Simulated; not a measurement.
# How long does ωB97M-V take for C2H5F2NS?

C2H5F2NS (SMILES NC(F)(F)CS) has 11 atoms, and is taken here as neutral and with spin multiplicity 3, which need not be its ground state. A run at the ωB97M-V/def2-TZVP level (222 basis functions) finished in 14 s, on 4 threads of an Arm Neoverse V2. Every run below took under a minute.

Neighbour distances include: C–S 1.80 Å, C–F 1.36 to 1.37 Å, C–N 1.41 Å, C–C 1.52 Å. Single point with forces, run with an electronic-structure code. Settings: def2-TZVP (222 functions); unrestricted; no search from other starts. ωB97M-V took 14 s on 4 threads of an Arm Neoverse V2. Result: energy −731.69137 hartree, dipole 2.51 D.

Another geometry was used too. Neighbour distances include: C–S 1.80 Å, C–F 1.37 to 1.39 Å, C–N 1.32 Å, C–C 1.53 Å. The geometry need not be a minimum. Single point, computed with an electronic-structure code. Settings: 6-31G* (98 functions); unrestricted. LC-ωPBE took 2.9 s on 4 threads of an Arm Neoverse V2. Result: energy −731.31510 hartree.

The ωB97M-V/def2-TZVP run was launched with `dft run in.yaml --threads 4 --pin off --events-out ev --progress --plain --max-ram 10444MiB`.

Each time is the wall time of a single run on a shared host, where other jobs can slow it. The program was a development build of December 2026, and later builds may differ in speed. Unless noted, its times include a search for a lower state from other starts. Results belong to these settings; their convergence is not shown here.
